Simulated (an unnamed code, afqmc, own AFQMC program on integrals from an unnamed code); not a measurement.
# WN3H4 at 8 levels of theory: results, times and hardware

WN3H4 has 8 atoms, and is taken here as neutral and with spin multiplicity 2. A run at the CCSD(T)/def2-QZVPP level (372 basis functions) finished in 82 s in the unnamed code, on one NVIDIA H100 GPU and 1 thread of an AMD EPYC 7R13 (Zen 3).

Neighbour distances: W–N 1.76 to 1.96 Å, N–H 1.01 to 1.02 Å. Single points, computed with the unnamed code. Settings: unrestricted; core potential. Each run used one NVIDIA H100 GPU and 1 thread of an AMD EPYC 7R13 (Zen 3).

| Method | Basis | Energy (hartree) | Correlation energy (hartree) | Wall time | Notes |
| --- | --- | --- | --- | --- | --- |
| PBE | def2-TZVP (157 functions) | −233.73377 | – | 2.8 s |  |
| r²SCAN | def2-TZVP (157 functions) | −233.82819 | – | 2.9 s |  |
| B3LYP | def2-TZVP (157 functions) | −233.90183 | – | 3.2 s |  |
| PBE0 | def2-TZVP (157 functions) | −233.66957 | – | 3.3 s |  |
| ωB97M-V | def2-TZVP (157 functions) | −233.71278 | – | 4.7 s |  |
| B2PLYP | def2-TZVP (157 functions) | −233.55425 | – | 3.9 s | 7 frozen orbitals |
| CCSD(T) | def2-TZVPP (205 functions) | −233.07640 | −0.90477 | 10 s | 7 frozen orbitals |
| CCSD(T) | def2-QZVPP (372 functions) | −233.13479 | −0.95379 | 82 s | 7 frozen orbitals |

No ratio to PBE/def2-TZVP is drawn for the higher levels, because of different settings or searches for a lower state. ⟨S²⟩ of the unrestricted determinant reaches 0.99, against 0.75 for a pure spin state.

The geometry is the same as above. Single point, run with afqmc (an in-house AFQMC program). Settings: def2-SVP (94 functions); unrestricted; 25 correlated electrons; integrals made beforehand. AFQMC/CISD (phaseless, with the CISD trial state; statistical error 0.77 millihartree) on one NVIDIA H100 GPU and 2 threads of an AMD EPYC 7R13 (Zen 3). Result: energy −232.69253 hartree.

The CCSD(T)/def2-QZVPP run was launched with `dft run in.yaml --threads 1 --pin off --events-out ev --progress --plain --max-ram 24576MiB --backend cuda --devices 0, --max-vram 18GiB`.

Each time is the wall time of a single run on a shared host, where other jobs can slow it. Other jobs may have used the GPU too. The times of the unnamed code are those of a development build of December 2026. Unless noted, its times include a search for a lower state from other starts. The results hold for the settings shown, and need not be converged.
